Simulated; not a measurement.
# How long does CCSD(T) take for CH6O2Si2?

CH6O2Si2 (SMILES O[SiH2][SiH]1CO1) has 11 atoms, and is taken here as neutral and with spin multiplicity 1. A run at the CCSD(T)/def2-TZVPP level (261 basis functions) needed 2.7 min, on 4 threads of an Arm Neoverse V1. Every run below took under five minutes.

Neighbour distances include: Si–Si 2.34 Å, Si–O 1.65 to 1.69 Å, Si–C 1.82 Å, C–O 1.46 Å. Single points, computed with an electronic-structure code. Hardware for each run: 4 threads of an Arm Neoverse V1.

| Method | Basis | Energy (hartree) | Correlation energy (hartree) | HOMO–LUMO gap (eV) | Dipole (D) | Wall time | Notes |
| --- | --- | --- | --- | --- | --- | --- | --- |
| PBE-D4 | def2-TZVPP (261 functions) | −770.76865 | – | 4.46 | 1.39 | 2.8 s | also forces |
| r²SCAN-D4 | def2-TZVPP (261 functions) | −771.12608 | – | 4.90 | 1.47 | 5.5 s | also forces |
| B3LYP-D4 | def2-TZVPP (261 functions) | −771.33172 | – | 6.07 | 1.67 | 5.5 s | also forces |
| PBE0-D4 | def2-TZVPP (261 functions) | −770.82605 | – | 6.48 | – | 3.5 s |  |
| ωB97X-V | def2-TZVPP (261 functions) | −771.11836 | – | 10.83 | – | 9.0 s |  |
| B2PLYP | def2-TZVPP (261 functions) | −770.89713 | – | – | – | 6.5 s | 13 frozen orbitals |
| MP2 | def2-QZVPP (491 functions) | −770.05492 | −0.95404 | – | – | 23 s | 13 frozen orbitals |
| CCSD(T) | def2-TZVPP (261 functions) | −770.03543 | −0.96203 | – | – | 2.7 min | 13 frozen orbitals |

With matching settings and hardware, r²SCAN-D4/def2-TZVPP took about 2.0 times as long as PBE-D4/def2-TZVPP, and B3LYP-D4/def2-TZVPP about 2.0 times. No ratio to PBE-D4/def2-TZVPP is drawn for the other higher levels, since the runs differ in settings.

The CCSD(T)/def2-TZVPP run was launched with `dft run in.yaml --threads 4 --pin off --events-out ev --progress --plain --max-ram 10444MiB`.

Times are wall-clock times, each measured once on a host shared with other jobs, which makes it rough. The program was a development build of December 2026, and later builds may differ in speed. Unless noted, its times include a search for a lower state from other starts. The results hold for the settings shown, and need not be converged.
